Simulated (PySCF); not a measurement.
# C4H6N2S2Si at 2 levels of theory: results, times and hardware

C4H6N2S2Si (SMILES C[Si](C)(N=C=S)N=C=S) has 15 atoms, and is taken here as neutral and with spin multiplicity 1. An NMR calculation at the PBE0/pcSseg-1 level (204 basis functions) finished in 2.0 min in PySCF, on 1 thread of an AMD EPYC. Every run below took under five minutes.

Neighbour distances include: C–S 1.57 Å, Si–N 1.73 Å, Si–C 1.86 Å, C–N 1.19 Å. NMR calculations, run with PySCF 2.14.0 (with in-house routines). Settings: pcSseg-1 (204 functions); density fitting. Each one ran with 1 thread of an AMD EPYC.

| Method | Mean C shielding (ppm) | Mean H shielding (ppm) | HOMO–LUMO gap (eV) | Wall time | Notes |
| --- | --- | --- | --- | --- | --- |
| PBE0 | 108.9 | 30.93 | 6.58 | 2.0 min | also field gradients and fields on a grid |
| ωB97X-D | 106.7 | 31.06 | 10.06 | 1.9 min |  |

No ratio is drawn from the two times, since the runs differ in settings.

Times are wall-clock times, each measured once on a host shared with other jobs, which makes it rough. Results belong to these settings; their convergence is not shown here.
